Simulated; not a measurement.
# The cost of calculations on CH5BrO

CH5BrO (SMILES Br.CO) has 8 atoms, and is taken here as neutral and with spin multiplicity 1. A run at the CCSD(T)/def2-TZVPPD level (219 basis functions) took 98 s, on 4 threads of an Arm Neoverse V1.

Neighbour distances: C–O 1.42 Å, Br–H 1.46 Å, O–H 0.96 Å, C–H 1.09 Å. No bond of normal length joins HBr and CH4O, which come within 1.73 Å. Single points, computed with an electronic-structure code. Each one ran with 4 threads of an Arm Neoverse V1.

| Method | Basis | Energy (hartree) | Correlation energy (hartree) | HOMO–LUMO gap (eV) | Wall time | Notes |
| --- | --- | --- | --- | --- | --- | --- |
| PBE-D4 | def2-TZVPPD (219 functions) | −2690.01711 | – | – | 1.6 s |  |
| revPBE-D4 | def2-TZVPPD (219 functions) | −2690.29577 | – | – | 1.7 s |  |
| B97M-V | def2-TZVPPD (219 functions) | −2690.05198 | – | – | 6.5 s |  |
| r²SCAN-D4 | def2-TZVPPD (219 functions) | −2690.46079 | – | – | 3.0 s |  |
| HF | STO-3G (33 functions) | −2658.78433 | – | – | 0.10 s |  |
| B3LYP-D4 | def2-TZVPPD (219 functions) | −2690.58363 | – | – | 2.8 s |  |
| PBE0-D4 | def2-TZVPPD (219 functions) | −2690.11316 | – | 7.72 | 2.9 s |  |
| ωB97M-V | def2-TZVPPD (219 functions) | −2690.33813 | – | – | 7.0 s |  |
| B2PLYP | def2-TZVPPD (219 functions) | −2690.06859 | – | – | 3.9 s | 11 frozen orbitals |
| MP2 | def2-QZVPPD (392 functions) | −2689.22892 | −1.07465 | – | 16 s | 11 frozen orbitals |
| CCSD(T) | def2-TZVPPD (219 functions) | −2688.87875 | −0.77851 | – | 98 s | 11 frozen orbitals |

On like hardware and at like settings, ωB97M-V/def2-TZVPPD took about 4.2 times as long as PBE-D4/def2-TZVPPD, B2PLYP/def2-TZVPPD about 2.4 times and CCSD(T)/def2-TZVPPD about 59 times. No ratio to PBE-D4/def2-TZVPPD is drawn for MP2/def2-QZVPPD, since the runs differ in settings.

The CCSD(T)/def2-TZVPPD run was launched with `dft run in.yaml --threads 4 --pin off --events-out ev --progress --plain --max-ram 9574MiB`.

Times are wall-clock times, each measured once on a host shared with other jobs, which makes it rough. The program was a development build of December 2026, and later builds may differ in speed. Unless noted, its times include a search for a lower state from other starts. The results hold for the settings shown, and need not be converged.
